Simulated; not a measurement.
# What HF and r²SCAN cost for CH9AlOSi2

CH9AlOSi2 (SMILES C[SiH]([SiH3])[O][AlH2]) has 14 atoms, and is taken here as neutral and with spin multiplicity 1. A run at the r²SCAN-D4/def2-SVP level (127 basis functions) needed 4.2 s, on 2 threads of an Intel Xeon at 2.5 GHz (Skylake/Cascade Lake). Every run below took under ten seconds.

Neighbour distances include: Si–Si 2.31 Å, Si–O 1.66 Å, Al–O 1.66 Å, Si–C 1.91 Å. Single points, computed with an electronic-structure code. Each run used 2 threads of an Intel Xeon at 2.5 GHz (Skylake/Cascade Lake).
- r²SCAN-D4 (def2-SVP, 127 functions; no search from other starts): 4.2 s; energy −939.74325 hartree
- HF (STO-3G, 46 functions): 0.49 s; energy −926.78839 hartree

No cost ratio is given, since the runs differ in settings.

The r²SCAN-D4/def2-SVP run was launched with `dft run input.yaml --threads 2 --pin off --max-ram 4350MiB --events-out events.jsonl --progress --plain --runs-dir runs`.

Times are wall-clock times, each measured once on a host shared with other jobs, which makes it rough. The times of the program are those of a development build of December 2026. Unless noted, its times include a search for a lower state from other starts. Results belong to these settings; their convergence is not shown here.
